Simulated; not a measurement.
# How long does r²SCAN take for CH6OSiSn?

CH6OSiSn has 10 atoms, and is taken here as neutral and with spin multiplicity 1. A run at the r²SCAN-D4/def2-SVP level (102 basis functions) took 1.6 s, on 2 threads of an Arm Neoverse V2.

Neighbour distances include: Sn–O 2.52 Å, Si–O 1.52 Å, Si–C 1.88 Å, Sn–H 1.83 to 1.86 Å. Single points, run with an electronic-structure code. Each one ran with 2 threads of an Arm Neoverse V2.

| Method | Basis | Energy (hartree) | Wall time | Notes |
| --- | --- | --- | --- | --- |
| r²SCAN-D4 | def2-SVP (102 functions) | −620.52098 | 1.6 s | no search from other starts; core potential |
| HF | STO-3G (52 functions) | −6363.51695 | 0.40 s |  |

No cost ratio is given, since the runs differ in settings.

The r²SCAN-D4/def2-SVP run was launched with `dft run input.yaml --threads 2 --pin off --max-ram 4350MiB --events-out events.jsonl --progress --plain --runs-dir runs`.

Times are wall-clock times, each measured once on a host shared with other jobs, which makes it rough. The program was a development build of December 2026, and later builds may differ in speed. Unless noted, its times include a search for a lower state from other starts. The results hold for the settings shown, and need not be converged.
